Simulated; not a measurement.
# How long does B2PLYP take for GaGe9H18?

GaGe9H18 has 28 atoms, and is taken here as neutral and with spin multiplicity 2. A run at the B2PLYP/def2-TZVP level (588 basis functions) needed 15 s, on one NVIDIA H100 GPU and 2 threads of an AMD EPYC 7R13 (Zen 3), building on an earlier run.

Neighbour distances: Ge–Ge 2.45 to 2.46 Å, Ga–Ge 2.48 to 2.49 Å, Ge–H 1.56 to 1.57 Å, Ga–H 1.59 Å. Single points, run with an electronic-structure code. Settings: def2-TZVP (588 functions); unrestricted; no search from other starts; density fitting. Each run used one NVIDIA H100 GPU and 2 threads of an AMD EPYC 7R13 (Zen 3).

| Method | Energy (hartree) | Wall time | Notes |
| --- | --- | --- | --- |
| PBE-D4 | −20625.67736 | 11 s | started from an earlier run |
| PBE0-D4 | −20626.21261 | 19 s |  |
| B2PLYP | −20625.05261 | 15 s | 90 frozen orbitals; started from an earlier run |

No ratio to PBE-D4 is drawn for PBE0-D4 or B2PLYP, because of different settings or a start from an earlier run.

The B2PLYP run was launched with `dft run in.yaml --threads 2 --pin off --events-out ev --progress --plain --max-ram 32768MiB --backend cuda --devices 0, --max-vram 18GiB`.

Times are wall-clock times, each measured once on a shared host, where other jobs can slow it. Other jobs may have used the GPU too. The times of the program are those of a development build of December 2026. The results hold for the settings shown, and need not be converged.
